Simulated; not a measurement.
# Timings for C5H6N2S: HF and r²SCAN

C5H6N2S (SMILES C=Cc1nscc1N) has 14 atoms, and is taken here as neutral and with spin multiplicity 1. A run at the r²SCAN-D4/def2-SVP level (146 basis functions) took 2.0 s, on 4 threads of an Arm Neoverse V1.

Neighbour distances include: N–S 1.62 Å, C–S 1.72 Å, C–N 1.32 to 1.38 Å, C–C 1.33 to 1.45 Å. Single points, run with an electronic-structure code. Each one ran with 4 threads of an Arm Neoverse V1.
- r²SCAN-D4 (def2-SVP, 146 functions; no search from other starts): 2.0 s; energy −701.25547 hartree
- HF (STO-3G, 50 functions): 0.22 s; energy −691.08971 hartree

No ratio is drawn from the two times, since the runs differ in settings.

The r²SCAN-D4/def2-SVP run was launched with `dft run input.yaml --threads 4 --pin off --max-ram 7830MiB --events-out events.jsonl --progress --plain --runs-dir runs`.

Times are wall-clock times, each measured once on a host shared with other jobs, which makes it rough. The program was a development build of December 2026, and later builds may differ in speed. Unless noted, its times include a search for a lower state from other starts. The results hold for the settings shown, and need not be converged.
